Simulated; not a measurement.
Timings for CaZn2Sb2: PBE and r²SCAN

The system is a periodic cell of composition CaZn2Sb2. A run at the r²SCAN level (5 atoms, 8×8×4 k mesh) took 64 s, on 1 thread of an Arm Neoverse V1. Every run below took under five minutes.

Cell: 5 atoms, edges of 4.494, 4.494 and 7.468 Å, angles of 90.2°, 90.2° and 60°, 26.13 Å³ per atom. Single points with forces and stress, run with an electronic-structure code. Settings: an 8×8×4 k mesh; no spin polarisation. Each one ran with 1 thread of an Arm Neoverse V1.

Method  Basis        Gap (eV)  Pressure (GPa)  Largest force (eV/Å)  Wall time  Notes
PBE     PAW, 420 eV  none      0.0             0.005                 2.2 min    also bands on a path, DOS, Bader charges and populations
r²SCAN  PAW, 500 eV  0.09      −1.4            0.139                 64 s

No cost ratio is given, since the runs differ in settings.

The r²SCAN run was launched with:
    dft run input.yaml --threads 1 --pin off --max-ram 2560MiB --backend cpu --events-out ev --progress --plain --runs-dir out

Times are wall-clock times, each measured once on a shared host, where other jobs can slow it. The times of the program are those of a development build of December 2026. Gaps are read on the k mesh, which can miss the band edges. Results belong to these settings; their convergence is not shown here.
